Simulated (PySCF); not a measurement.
# What PBE and B2PLYP cost for C4H6OS

C4H6OS has 12 atoms, and is taken here with a charge of +1 and with spin multiplicity 2. A run at the B2PLYP/6-31G* level (100 basis functions) finished in 2.3 min in PySCF, on 1 thread of an Arm Neoverse V1. Every run below took under five minutes.

Neighbour distances: S–O 1.48 Å, C–S 1.79 to 1.84 Å, C–C 1.20 to 1.44 Å, C–H 1.06 to 1.09 Å. Single points, computed with PySCF 2.14.0. Settings: unrestricted. Each one ran with 1 thread of an Arm Neoverse V1.

| Method | Basis | Energy (hartree) | Wall time | Notes |
| --- | --- | --- | --- | --- |
| BLYP | 6-31G* (100 functions) | −628.89949 | 1.8 min |  |
| PBE | 6-31G* (100 functions) | −628.53184 | 1.8 min |  |
| M06-L | 6-31G* (100 functions) | −628.95267 | 4.1 min |  |
| r²SCAN | 6-31G* (100 functions) | −628.82470 | 4.2 min |  |
| HF | 3-21G (70 functions) | −623.64552 | 2.5 s |  |
| B3LYP | 6-31G* (100 functions) | −628.99735 | 1.8 min |  |
| BHLYP | 6-31G* (100 functions) | −628.83739 | 2.1 min |  |
| PBE0 | 6-31G* (100 functions) | −628.57201 | 1.8 min |  |
| B2PLYP | 6-31G* (100 functions) | −628.58595 | 2.3 min | 10 frozen orbitals |

At the same numerical settings on the same kind of machine, r²SCAN/6-31G* took about 2.3 times as long as PBE/6-31G*, PBE0/6-31G* about as long and B2PLYP/6-31G* about 1.3 times.

The B2PLYP/6-31G* run was launched with `OMP_NUM_THREADS=1 python run.py`.

Each time is the wall time of a single run on a shared host, where other jobs can slow it. The results hold for the settings shown, and need not be converged.
